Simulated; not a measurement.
# C4H8BNSi: results and run times by method

C4H8BNSi (SMILES Bc1cc[nH]c1[SiH3]) has 15 atoms, and is taken here as neutral and with spin multiplicity 1. A run at the r²SCAN-D4/def2-SVP level (142 basis functions) finished in 1.6 s, on 2 threads of an Intel Xeon 6975P-C (Granite Rapids). Every run below took under ten seconds.

Neighbour distances include: Si–C 1.87 Å, C–N 1.36 Å, C–C 1.36 to 1.42 Å, B–C 1.52 Å. Single points, run with an electronic-structure code. Each one ran with 2 threads of an Intel Xeon 6975P-C (Granite Rapids).
- r²SCAN-D4 (def2-SVP, 142 functions; no search from other starts): 1.6 s; energy −525.87800 hartree, HOMO–LUMO gap 3.81 eV
- HF (STO-3G, 47 functions): 0.20 s; energy −517.97315 hartree

No cost ratio is given, since the runs differ in settings.

The r²SCAN-D4/def2-SVP run was launched with `dft run input.yaml --threads 2 --pin off --max-ram 5220MiB --events-out events.jsonl --progress --plain --runs-dir runs`.

Times are wall-clock times, each measured once on a host shared with other jobs, which makes it rough. The program was a development build of December 2026, and later builds may differ in speed. Unless noted, its times include a search for a lower state from other starts. The results hold for the settings shown, and need not be converged.
